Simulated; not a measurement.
# The cost of calculations on DyH12O6

DyH12O6 has 19 atoms, and is taken here with a charge of +3 and with spin multiplicity 6, which need not be its ground state. A run at the RPA@PBE/def2-SVP level (222 basis functions) needed 60 s, on 4 threads of an Intel Xeon, building on an earlier run. Every run below took under five minutes.

Neighbour distances: Dy–O 2.33 Å, O–H 0.99 Å. Single points, run with an electronic-structure code. Settings: unrestricted; no search from other starts; core potential; started from an earlier run. Hardware for each run: 4 threads of an Intel Xeon.

| Method | Basis | Energy (hartree) | Correlation energy (hartree) | Wall time | Notes |
| --- | --- | --- | --- | --- | --- |
| PBE-D4 | def2-SVP (222 functions) | −1341.44044 | – | 30 s |  |
| r²SCAN-D4 | def2-TZVP (351 functions) | −1341.95052 | – | 90 s |  |
| PBE0-D4 | def2-SVP (222 functions) | −1341.28536 | – | 80 s |  |
| MP2 | def2-SVP (222 functions) | −1339.03893 | −2.09296 | 61 s | 10 frozen orbitals |
| RPA@PBE | def2-SVP (222 functions) | −1339.81934 | −3.00284 | 60 s | 10 frozen orbitals |

No ratio to PBE-D4/def2-SVP is drawn for the higher levels, because of different settings or a start from an earlier run.

The RPA@PBE/def2-SVP run was launched with `dft run in.yaml --threads 4 --pin off --events-out ev --progress --plain --max-ram 9574MiB`.

Each time is the wall time of a single run on a host shared with other jobs, which makes it rough. The program was a development build of December 2026, and later builds may differ in speed. The results hold for the settings shown, and need not be converged.
